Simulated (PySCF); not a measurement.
# C5H6F2O: results and run times by method

C5H6F2O (SMILES C=C=CCOC(F)F) has 14 atoms, and is taken here as neutral and with spin multiplicity 1. An NMR calculation at the PBE0/pcSseg-1 level (166 basis functions) finished in 26 s in PySCF, on 1 thread of an Arm Neoverse V1. Every run below took under a minute.

Neighbour distances: C–F 1.34 to 1.37 Å, C–O 1.34 to 1.44 Å, C–C 1.29 to 1.50 Å, C–H 1.08 to 1.11 Å. NMR calculations with field gradients, run with PySCF 2.14.0 (with in-house routines). Settings: density fitting. Each run used 1 thread of an Arm Neoverse V1.

| Method | Basis | Mean C shielding (ppm) | Mean H shielding (ppm) | HOMO–LUMO gap (eV) | Wall time | Notes |
| --- | --- | --- | --- | --- | --- | --- |
| BP86 | STO-3G (46 functions) | 138.3 | 29.12 | 4.84 | 7.8 s | also a triplet excitation |
| PBE0 | pcSseg-1 (166 functions) | 69.5 | 26.49 | 7.87 | 26 s | also fields on a grid |

No ratio is drawn from the two times, since the runs differ in settings.

Each time is the wall time of a single run on a host shared with other jobs, which makes it rough. The results hold for the settings shown, and need not be converged.
